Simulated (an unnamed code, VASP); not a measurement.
# What TPSS cost for Zn2B

The system is a crystal of composition Zn2B. A run at the TPSS level (3 atoms, 7×7×10 k mesh) needed 11 min in VASP, with 1 MPI rank on an Intel Xeon Platinum 8488C (Sapphire Rapids).

Starting cell: 3 atoms, space group P4/mmm, edges of 3.748, 3.748 and 2.710 Å, angles of 90°, 12.69 Å³ per atom. Relaxation of cell and atoms, computed with the unnamed code. Settings: plane waves to 420 eV with PAW; a 12×12×16 k mesh; no spin polarisation. PBE result: relaxed volume 12.73 Å³/atom, no gap.

Another cell: 3 atoms, edges of 3.759, 3.759 and 2.703 Å, angles of 90°, 12.73 Å³ per atom. Single point with forces, stress and field gradients, run with VASP 6.6.1. Settings: plane waves to 550 eV with PAW (B_GW, Zn_GW); a 7×7×10 k mesh; no spin polarisation. TPSS took 11 min with 1 MPI rank on an Intel Xeon Platinum 8488C (Sapphire Rapids). Result: no gap, pressure −2.5 GPa, largest force 0.529 eV/Å.

The forces show that the atoms are well away from equilibrium.

The TPSS run was launched with `mpirun -np 1 vasp_std > vasp.out`.

Each time is the wall time of a single run on a shared host, where other jobs can slow it. The results hold for the settings shown, and need not be converged.
